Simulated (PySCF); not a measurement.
# What PBE and B3LYP cost for B2SiH5O2Br

B2SiH5O2Br (SMILES BOB(Br)O[SiH3]) has 11 atoms, and is taken here as neutral and with spin multiplicity 1. An NMR calculation at the B3LYP/pcSseg-1 level (158 basis functions) finished in 18 s in PySCF, on 1 thread of an Arm Neoverse V1. Every run below took under a minute.

Neighbour distances include: B–Br 1.95 Å, Si–O 1.69 Å, B–O 1.33 to 1.34 Å, Si–H 1.49 Å. NMR calculations, run with PySCF 2.14.0 (with in-house routines). Settings: pcSseg-1 (158 functions); density fitting.
- BP86: 23 s on 1 thread of an Arm Neoverse V1; mean H shielding 25.98 ppm, HOMO–LUMO gap 5.23 eV
- PBE: 23 s on 1 thread of an Arm Neoverse V1; mean H shielding 25.87 ppm, HOMO–LUMO gap 5.14 eV
- B3LYP: 18 s on 1 thread of an Arm Neoverse V1; mean H shielding 26.32 ppm, HOMO–LUMO gap 7.03 eV
- PBE0: 14 s on 1 thread of an Arm Neoverse V2; mean H shielding 26.11 ppm, HOMO–LUMO gap 7.56 eV

At the same numerical settings on the same kind of machine, B3LYP took about 0.76 times as long as PBE. A ratio under one can come from fewer iterations or a quieter host. No ratio to PBE is drawn for PBE0, since the runs differ in hardware.

Each time is the wall time of a single run on a host shared with other jobs, which makes it rough. Results belong to these settings; their convergence is not shown here.
